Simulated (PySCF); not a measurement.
# C14H14O6 at 3 levels of theory: results, times and hardware

C14H14O6 (SMILES Cc1cc(O)cc(OC(=O)CC2(C)C=C(O)C(=O)O2)c1) has 34 atoms, and is taken here as neutral and with spin multiplicity 1. An NMR calculation at the B3LYP/pcSseg-1 level (410 basis functions) needed 6.2 min in PySCF, on 1 thread of an AMD EPYC 9R14 (Zen 4).

Neighbour distances: C–O 1.20 to 1.44 Å, C–C 1.33 to 1.55 Å, O–H 0.97 Å, C–H 1.07 to 1.09 Å. NMR calculations, run with PySCF 2.14.0 (with in-house routines). Settings: pcSseg-1 (410 functions); density fitting. Each one ran with 1 thread of an AMD EPYC 9R14 (Zen 4).
- PBE: 8.3 min; mean C shielding 67.9 ppm, mean H shielding 27.81 ppm, HOMO–LUMO gap 3.17 eV
- B3LYP: 6.2 min; mean C shielding 64.6 ppm, mean H shielding 27.98 ppm, HOMO–LUMO gap 4.67 eV
- PBE0 (also fields on a grid): 7.6 min; mean C shielding 70.6 ppm, mean H shielding 27.82 ppm, HOMO–LUMO gap 5.10 eV

No ratio to PBE is drawn for B3LYP or PBE0, because of different settings or possibly different loads on the hosts. A busy host probably lengthened the runs of PBE, B3LYP and PBE0.

Each time is the wall time of a single run on a shared host, where other jobs can slow it. The results hold for the settings shown, and need not be converged.
